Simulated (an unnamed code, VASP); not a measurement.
Al3Si6P3: results and run times by method

The system is an interface cell of composition Al3Si6P3. A run at the HSE06 level (12 atoms, 4×3×1 k mesh) needed 4.4 min in VASP, with 1 MPI rank on an Intel Xeon.

Cell: 12 atoms, edges of 3.868, 5.470 and 11.591 Å, angles of 90°. Single points with forces and stress, run with VASP 6.6.1. Settings: no spin polarisation. Hardware for each run: 1 MPI rank on an Intel Xeon.

Method  Basis                    k mesh  Gap (eV)  Largest force (eV/Å)  Wall time  Notes
PBEsol  PAW (Al, P, Si), 400 eV  6×4×2   0.67      0.008                 2.1 min
r²SCAN  PAW (Al, P, Si), 440 eV  4×3×1   1.06      0.051                 2.2 min
HSE06   PAW (Al, P, Si), 400 eV  4×3×1   1.47      0.063                 4.4 min    PRECFOCK = Fast

No ratio to PBEsol is drawn for r²SCAN or HSE06, since the runs differ in settings. The times of r²SCAN and HSE06 include a first step with PBE, which took 38 s and 24 s.

Another structure of this composition: 12 atoms, edges of 3.842, 5.433 and 11.639 Å, angles of 90°. Single point with forces, populations and analysis of states, computed with the unnamed code. Settings: plane waves to 420 eV with PAW; a 4×3×1 k mesh; no spin polarisation. HSE06 result: gap 1.36 eV, largest force 0.045 eV/Å.

Each step of the HSE06 (VASP) run was launched with:
    mpirun -np 1 vasp_std > vasp.out

Each time is the wall time of a single run on a host shared with other jobs, which makes it rough. Gaps lie between the cell's highest filled and lowest empty level on the k mesh. Results belong to these settings; their convergence is not shown here.
